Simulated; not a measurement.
# The cost of calculations on AlSiAsH

AlSiAsH (SMILES [Al][Si]=[AsH]) has 4 atoms, and is taken here as neutral and with spin multiplicity 2. A run at the r²SCAN-D4/def2-SVP level (73 basis functions) needed 2.7 s, on 1 thread of an Intel Xeon 6975P-C (Granite Rapids).

Neighbour distances: Si–As 2.27 Å, Al–Si 2.41 Å, As–H 1.59 Å. Single points, computed with an electronic-structure code. Settings: unrestricted. Each one ran with 1 thread of an Intel Xeon 6975P-C (Granite Rapids).
- r²SCAN-D4 (def2-SVP, 73 functions; no search from other starts): 2.7 s; energy −2767.83708 hartree
- HF (STO-3G, 37 functions): 1.4 s; energy −2734.36810 hartree

No cost ratio is given, since the runs differ in settings. ⟨S²⟩ of the unrestricted determinant reaches 1.45, against 0.75 for a pure spin state.

The r²SCAN-D4/def2-SVP run was launched with `dft run input.yaml --threads 1 --pin off --max-ram 2610MiB --events-out events.jsonl --progress --plain --runs-dir runs`.

Times are wall-clock times, each measured once on a shared host, where other jobs can slow it. The program was a development build of December 2026, and later builds may differ in speed. Unless noted, its times include a search for a lower state from other starts. The results hold for the settings shown, and need not be converged.
